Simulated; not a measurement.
GeSbH2OF: results and run times by method

GeSbH2OF (SMILES [OH][Ge-]1[F+][SbH]1) has 6 atoms, and is taken here as neutral and with spin multiplicity 1. A run at the r²SCAN-D4/def2-SVP level (96 basis functions) finished in 3.0 s, on 1 thread of an Intel Xeon Platinum 8259CL (Cascade Lake).

Neighbour distances include: Ge–Sb 2.81 Å, Sb–F 2.32 Å, Ge–F 2.15 Å, Ge–O 1.76 Å. Single points, run with an electronic-structure code. Each run used 1 thread of an Intel Xeon Platinum 8259CL (Cascade Lake).

Method     Basis                    Energy (hartree)  HOMO–LUMO gap (eV)  Wall time  Notes
r²SCAN-D4  def2-SVP (96 functions)  −2493.15483       1.50                3.0 s      no search from other starts; core potential
HF         STO-3G (57 functions)    −8476.09260       –                   1.3 s

No ratio is drawn from the two times, since the runs differ in settings.

The r²SCAN-D4/def2-SVP run was launched with:
    dft run input.yaml --threads 1 --pin off --max-ram 2610MiB --events-out events.jsonl --progress --plain --runs-dir runs

Times are wall-clock times, each measured once on a shared host, where other jobs can slow it. The times of the program are those of a development build of December 2026. Unless noted, its times include a search for a lower state from other starts. Results belong to these settings; their convergence is not shown here.
